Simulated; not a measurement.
# C2H2SiZn2 at 2 levels of theory: results, times and hardware

C2H2SiZn2 has 7 atoms, and is taken here as neutral and with spin multiplicity 1. A run at the r²SCAN-D4/def2-SVP level (118 basis functions) took 2.4 s, on 2 threads of an Arm Neoverse V2. Every run below took under ten seconds.

Neighbour distances include: Zn–Zn 2.76 Å, Zn–Si 2.38 Å, Si–C 1.87 Å, C–C 1.21 Å. Single points, run with an electronic-structure code. Each run used 2 threads of an Arm Neoverse V2.

| Method | Basis | Energy (hartree) | Wall time | Notes |
| --- | --- | --- | --- | --- |
| r²SCAN-D4 | def2-SVP (118 functions) | −3924.80443 | 2.4 s | no search from other starts |
| HF | STO-3G (57 functions) | −3875.95986 | 4.5 s |  |

No ratio is drawn from the two times, since the runs differ in settings.

The r²SCAN-D4/def2-SVP run was launched with `dft run input.yaml --threads 2 --pin off --max-ram 4350MiB --events-out events.jsonl --progress --plain --runs-dir runs`.

Times are wall-clock times, each measured once on a shared host, where other jobs can slow it. The times of the program are those of a development build of December 2026. Unless noted, its times include a search for a lower state from other starts. Results belong to these settings; their convergence is not shown here.
